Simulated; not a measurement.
What r²SCAN and PBE0 cost for C2H4Cl2

C2H4Cl2 (SMILES CC(Cl)Cl) has 8 atoms, and is taken here as neutral and with spin multiplicity 3, which need not be its ground state. A run at the PBE0/def2-TZVPD level (202 basis functions) finished in 33 s, on 2 threads of an AMD EPYC 7R43 (Zen 3). Every run below took under a minute.

Neighbour distances: C–Cl 1.78 Å, C–C 1.51 Å, C–H 1.10 Å. Single point, run with an electronic-structure code. Settings: def2-TZVPD (202 functions); unrestricted. PBE0 took 33 s on 2 threads of an AMD EPYC 7R43 (Zen 3). Result: energy −998.45188 hartree.

Another geometry was used too. Neighbour distances: C–Cl 1.78 Å, C–C 1.51 Å, C–H 1.09 Å. Single point, run with an electronic-structure code. Settings: def2-SVP (84 functions); unrestricted; no search from other starts. r²SCAN-D4 took 6.0 s on 2 threads of an AMD EPYC 7R43 (Zen 3). Result: energy −998.32252 hartree.

The PBE0/def2-TZVPD run was launched with:
    dft run input.yaml --threads 2 --pin off --max-ram 5220MiB --events-out events.jsonl --progress --plain --runs-dir runs

Each time is the wall time of a single run on a shared host, where other jobs can slow it. The program was a development build of December 2026, and later builds may differ in speed. Unless noted, its times include a search for a lower state from other starts. Results belong to these settings; their convergence is not shown here.
